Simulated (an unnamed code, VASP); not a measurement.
# GeTeS4 at 2 levels of theory: results, times and hardware

The system is a crystal of composition GeTeS4. A relaxation of cell and atoms at the r²SCAN+rVV10 level (6 atoms, 6×6×6 k mesh) needed 3.9 min in the unnamed code, on 2 threads of an Arm Neoverse V2.

Starting cell: 6 atoms, space group I222, edges of 6.035 Å, angles of 115.2°, 111.7° and 101.8°, 27.81 Å³ per atom. Relaxation of cell and atoms, run with the unnamed code. Settings: plane waves to 500 eV with PAW; a 6×6×6 k mesh; no spin polarisation. r²SCAN+rVV10 took 3.9 min on 2 threads of an Arm Neoverse V2. Result: relaxed volume 27.15 Å³/atom, gap 0.75 eV.

The cell is the same as at the start above. Single point with forces and stress, run with VASP 6.6.1. Settings: plane waves to 500 eV with PAW (Ge_d, S, Te); a 6×6×6 k mesh; no spin polarisation; PBEsol, with 1 MPI rank on an Intel Xeon (Emerald Rapids). Result: gap 0.57 eV, pressure −0.1 GPa, largest force 0.028 eV/Å.

The r²SCAN+rVV10 run was launched with `dft run input.yaml --threads 2 --pin off --max-ram 2211MiB --backend cpu --events-out ev --progress --plain --runs-dir out`.

Each time is the wall time of a single run on a host shared with other jobs, which makes it rough. The times of the unnamed code are those of a development build of December 2026. Gaps are read on the k mesh, which can miss the band edges. Results belong to these settings; their convergence is not shown here.
